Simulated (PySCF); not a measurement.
# How long does B3LYP take for C5H8Si?

C5H8Si (SMILES C#CC([SiH3])=CC) has 14 atoms, and is taken here as neutral and with spin multiplicity 1. An NMR calculation at the B3LYP/pcSseg-1 level (149 basis functions) took 13 s in PySCF, on 1 thread of an Arm Neoverse V1.

Neighbour distances: Si–C 1.90 Å, C–C 1.22 to 1.49 Å, Si–H 1.49 to 1.50 Å, C–H 1.07 to 1.10 Å. NMR calculations, computed with PySCF 2.14.0 (with in-house routines). Settings: pcSseg-1 (149 functions); density fitting. Each run used 1 thread of an Arm Neoverse V1.
- KT3: 21 s; mean C shielding 94.3 ppm, mean H shielding 27.75 ppm, HOMO–LUMO gap 3.88 eV
- PBE: 21 s; mean C shielding 84.2 ppm, mean H shielding 27.54 ppm, HOMO–LUMO gap 3.84 eV
- B3LYP: 13 s; mean C shielding 83.1 ppm, mean H shielding 27.82 ppm, HOMO–LUMO gap 5.36 eV
- LC-ωPBE: 24 s; mean C shielding 89.5 ppm, mean H shielding 27.78 ppm, HOMO–LUMO gap 10.50 eV
- PBE0: 13 s; mean C shielding 87.8 ppm, mean H shielding 27.64 ppm, HOMO–LUMO gap 5.76 eV

On like hardware and at like settings, PBE0 took about 0.60 times as long as PBE. A ratio under one can come from fewer iterations or a quieter host.

Each time is the wall time of a single run on a shared host, where other jobs can slow it. The results hold for the settings shown, and need not be converged.
